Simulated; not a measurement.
# PtNiF6 at 2 levels of theory: results, times and hardware

The system is a crystal of composition PtNiF6. A run at the r²SCAN level (8 atoms, 6×6×6 k mesh) took 1.9 min, on 1 thread of an Arm Neoverse V1. Every run below took under ten minutes.

Cell: 8 atoms, space group R-3, edges of 5.431 Å, angles of 55.7°, 12.73 Å³ per atom. Single points with populations, run with an electronic-structure code. Settings: a 6×6×6 k mesh; spin-polarised. Hardware for each run: 1 thread of an Arm Neoverse V1.
- PBE (plane waves to 420 eV with PAW; started from an earlier run; also analysis of states): 28 s; gap 1.07 eV, net moment 2.00 μB
- r²SCAN (plane waves to 500 eV with PAW; also forces and stress): 1.9 min; gap 2.05 eV, pressure −5.4 GPa, largest force 0.341 eV/Å, net moment 2.00 μB

No ratio is drawn from the two times, since the runs differ in settings.

Starting cell: 8 atoms, space group R-3, edges of 5.326 Å, angles of 54.6°, 11.67 Å³ per atom. Relaxation of cell and atoms, run with an electronic-structure code. Further output: DOS, Bader charges, populations and fields on a grid. Settings: plane waves to 500 eV with PAW; a 5×5×5 k mesh; spin-polarised; started from an earlier run. r²SCAN took 5.1 min on 2 threads of an Arm Neoverse N1. Result: relaxed volume 11.89 Å³/atom, gap 2.19 eV, net moment 2.00 μB.

The r²SCAN (single point) run was launched with `dft run input.yaml --threads 1 --pin off --max-ram 2560MiB --backend cpu --events-out ev --progress --plain --runs-dir out`.

Times are wall-clock times, each measured once on a host shared with other jobs, which makes it rough. The times of the program are those of a development build of December 2026. With spin, its times can include a search for a lower state. Gaps are read on the k mesh, which can miss the band edges. Some runs may not have reached the lowest state. The results hold for the settings shown, and need not be converged.
